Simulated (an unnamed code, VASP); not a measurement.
# La8Ga8O23: results and run times by method

The system is a supercell of composition La8Ga8O23. A run at the HSE06 level (39 atoms, 1×1×1 shifted k mesh) finished in 9.4 s in the unnamed code, on one NVIDIA GB200 GPU and 8 threads of an Arm Neoverse V2.

Cell: 39 atoms, edges of 7.729 Å, angles of 90°, 11.84 Å³ per atom. Single point with forces, populations and analysis of states, computed with the unnamed code. Settings: plane waves to 420 eV with PAW; a 1×1×1 shifted k mesh; no spin polarisation; symmetry off. HSE06 took 9.4 s on one NVIDIA GB200 GPU and 8 threads of an Arm Neoverse V2. Result: gap 3.54 eV, largest force 0.119 eV/Å.

The cell is the same as above. Single point with forces and stress, run with VASP 6.6.1. Settings: plane waves to 520 eV with PAW (Ga_d, La, O); a 1×1×1 shifted k mesh; no spin polarisation; symmetry off; PBEsol with 1 MPI rank on an Intel Xeon Platinum 8488C (Sapphire Rapids). Result: gap 2.37 eV, pressure 2.6 GPa, largest force 0.129 eV/Å.

The HSE06 run was launched with `dft run in.yaml --threads 8 --pin off --max-ram 118750MiB --runs-dir r --events-out ev --progress --plain --backend cuda --devices 0, --max-vram 170GiB`.

Each time is the wall time of a single run on a host shared with other jobs, which makes it rough. Other jobs may have used the GPU too. The times of the unnamed code are those of a development build of December 2026. Gaps lie between the cell's highest filled and lowest empty level on the k mesh. The 1×1×1 mesh is coarse, and a denser one would cost more. The results hold for the settings shown, and need not be converged.
